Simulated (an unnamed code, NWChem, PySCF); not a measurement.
# The cost of calculations on C4H4N2

C4H4N2 has 10 atoms, and is taken here with a charge of +1 and with spin multiplicity 2. A run at the CCSD(T)/def2-SVP level (104 basis functions) took 5.1 min in the unnamed code, on 1 thread of an Arm Neoverse V2.

Neighbour distances: N–N 1.32 Å, C–N 1.33 Å, C–C 1.38 to 1.39 Å, C–H 1.08 to 1.09 Å. Single points, computed with the unnamed code. Settings: def2-SVP (104 functions); unrestricted. Each one ran with 1 thread of an Arm Neoverse V2.

| Method | Energy (hartree) | Correlation energy (hartree) | Wall time | Notes |
| --- | --- | --- | --- | --- |
| PBE | −263.45826 | – | 15 s |  |
| revPBE | −263.71282 | – | 15 s |  |
| r²SCAN | −263.61447 | – | 33 s |  |
| HF | −262.13887 | – | 24 s |  |
| B3LYP | −263.76506 | – | 20 s |  |
| PBE0 | −263.45717 | – | 22 s |  |
| ωB97M-V | −263.65757 | – | 2.7 min |  |
| MP2 | −262.90341 | −0.76454 | 30 s | 6 frozen orbitals |
| CCSD(T) | −263.02139 | −0.88252 | 5.1 min | 6 frozen orbitals |

No ratio to PBE is drawn for the higher levels, because of different settings or searches for a lower state. ⟨S²⟩ of the unrestricted determinant reaches 1.28, against 0.75 for a pure spin state. MP2 gives 87 % of the correlation energy of CCSD(T). The T1 diagnostic reaches 0.068, so coupled cluster is less dependable here than usual.

Another geometry was used too. Neighbour distances: N–N 1.30 Å, C–N 1.32 Å, C–C 1.38 to 1.39 Å, C–H 1.08 Å. Single points, computed with PySCF 2.14.0. Settings: def2-SVP (104 functions); unrestricted. Each one ran with 1 thread of an Arm Neoverse V2.

| Method | Energy (hartree) | Notes |
| --- | --- | --- |
| PBE | −263.46230 |  |
| r²SCAN | −263.61917 |  |
| PBE0 | −263.46257 |  |
| B2PLYP | −263.49786 | 6 frozen orbitals |

Neighbour distances: N–N 1.32 Å, C–N 1.33 Å, C–C 1.38 to 1.39 Å, C–H 1.08 to 1.09 Å. Single points, computed with NWChem 7.3.0. Settings: def2-SVP (104 functions); unrestricted. Each run used 1 thread of an Intel Xeon 6975P-C (Granite Rapids).

| Method | Energy (hartree) | Correlation energy (hartree) | Notes |
| --- | --- | --- | --- |
| PBE | −263.45826 | – |  |
| HF | −262.13887 | – |  |
| PBE0 | −263.45718 | – |  |
| MP2 | −262.90341 | −0.76454 | 6 frozen orbitals |

On like hardware and at like settings, PBE0 took about as long as PBE. No ratio to PBE is drawn for MP2, since the runs differ in settings. ⟨S²⟩ of the unrestricted determinant reaches 1.28, against 0.75 for a pure spin state.

The CCSD(T) run was launched with `dft run run.yaml --threads 1 --pin off --max-ram 3480MiB --events-out events.jsonl --progress --plain --runs-dir runs`.

Each time is the wall time of a single run on a host shared with other jobs, which makes it rough. The unnamed code was a development build of December 2026, and later builds may differ in speed. Unless noted, its times include a search for a lower state from other starts. The results hold for the settings shown, and need not be converged.
